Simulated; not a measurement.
MgB107N108: results and run times by method

The system is a supercell of composition MgB107N108 with a charge of −1 per cell. A run at the HSE06 level (216 atoms, 1×1×1 shifted k mesh) needed 98 s, on one NVIDIA GB300 GPU and 8 threads of an Arm Neoverse V2. Every run below took under five minutes.

Cell: 216 atoms, edges of 10.817 Å, angles of 90°, 5.86 Å³ per atom. Single point with forces, populations and analysis of states, computed with an electronic-structure code. Settings: plane waves to 420 eV with PAW; a 1×1×1 shifted k mesh; no spin polarisation; symmetry off. HSE06 took 98 s on one NVIDIA GB300 GPU and 8 threads of an Arm Neoverse V2. Result: gap 6.25 eV, largest force 0.096 eV/Å.

Starting cell: 216 atoms, edges of 10.817 Å, angles of 90°, 5.86 Å³ per atom. Its atoms' positions may differ from those above. Relaxation of the atoms, run with an electronic-structure code. Further output: populations. Settings: plane waves to 420 eV with PAW; a 1×1×1 k mesh; no spin polarisation. PBEsol took 14 s on one NVIDIA H100 GPU and 4 threads of an AMD EPYC 7R13 (Zen 3). Result: gap 4.03 eV.

The HSE06 run was launched with:
    dft run in.yaml --threads 8 --pin off --max-ram 118750MiB --runs-dir r --events-out ev --progress --plain --backend cuda --devices 0,

Times are wall-clock times, each measured once on a shared host, where other jobs can slow it. Other jobs may have used the GPU too. The times of the program are those of a development build of December 2026. Gaps lie between the cell's highest filled and lowest empty level on the k mesh. Results belong to these settings; their convergence is not shown here.
